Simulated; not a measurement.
Al8Sb9: results and run times by method

Al8Sb9 has 17 atoms, and is taken here with a charge of −1 and with spin multiplicity 1. A run at the RPA@PBE/def2-SVP level (378 basis functions) finished in 10 s, on one NVIDIA H100 GPU and 2 threads of an AMD EPYC 7R13 (Zen 3), building on an earlier run.

Neighbour distances: Sb–Sb 2.78 to 3.14 Å, Al–Sb 2.63 to 2.92 Å, Al–Al 2.55 to 2.91 Å. Single points, run with an electronic-structure code. Settings: no search from other starts; core potential; started from an earlier run. Each one ran with one NVIDIA H100 GPU and 2 threads of an AMD EPYC 7R13 (Zen 3).

Method     Basis                      Energy (hartree)  Correlation energy (hartree)  HOMO–LUMO gap (eV)  Wall time  Notes
PBE-D4     def2-SVP (378 functions)   −4100.77285       –                             0.36                6.5 s
r²SCAN-D4  def2-TZVP (746 functions)  −4103.17316       –                             0.41                12 s       density fitting
HF         def2-TZVP (746 functions)  −4089.24052       –                             4.12                11 s       density fitting
PBE0-D4    def2-SVP (378 functions)   −4101.02405       –                             1.10                8.5 s
MP2        def2-SVP (378 functions)   −4090.11605       −1.60429                      –                   8.0 s      76 frozen orbitals
RPA@PBE    def2-SVP (378 functions)   −4090.81763       −2.51547                      –                   10 s       76 frozen orbitals

No ratio to PBE-D4/def2-SVP is drawn for the higher levels, because of different settings or a start from an earlier run.

The RPA@PBE/def2-SVP run was launched with:
    dft run in.yaml --threads 2 --pin off --events-out ev --progress --plain --max-ram 22528MiB --backend cuda --devices 0, --max-vram 18GiB

Times are wall-clock times, each measured once on a shared host, where other jobs can slow it. Other jobs may have used the GPU too. The times of the program are those of a development build of December 2026. The results hold for the settings shown, and need not be converged.
